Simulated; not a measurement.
# Timings for ScPt2: PBEsol and r²SCAN

The system is a crystal of composition ScPt2. A relaxation of cell and atoms at the r²SCAN level (6 atoms, 8×8×8 k mesh) finished in 93 s, on 1 thread of an Arm Neoverse V2.

Starting cell: 6 atoms, space group Fd-3m, edges of 5.246 Å, angles of 60°, 17.01 Å³ per atom. Relaxation of cell and atoms, run with an electronic-structure code. Further output: fields on a grid. Settings: plane waves to 500 eV with PAW; an 8×8×8 k mesh; no spin polarisation. r²SCAN took 93 s on 1 thread of an Arm Neoverse V2. Result: relaxed volume 17.35 Å³/atom, no gap.

Starting cell: 6 atoms, space group Fd-3m, edges of 5.210 Å, angles of 60°, 16.66 Å³ per atom. Relaxation of cell and atoms, run with an electronic-structure code. Further output: fields on a grid. Settings: plane waves to 420 eV with PAW; an 8×8×8 k mesh; no spin polarisation. PBEsol took 60 s on 1 thread of an Arm Neoverse V1. Result: relaxed volume 17.07 Å³/atom, no gap.

The r²SCAN run was launched with `dft run input.yaml --threads 1 --pin off --max-ram 2560MiB --backend cpu --events-out ev --progress --plain --runs-dir out`.

Each time is the wall time of a single run on a shared host, where other jobs can slow it. The times of the program are those of a development build of December 2026. Results belong to these settings; their convergence is not shown here.
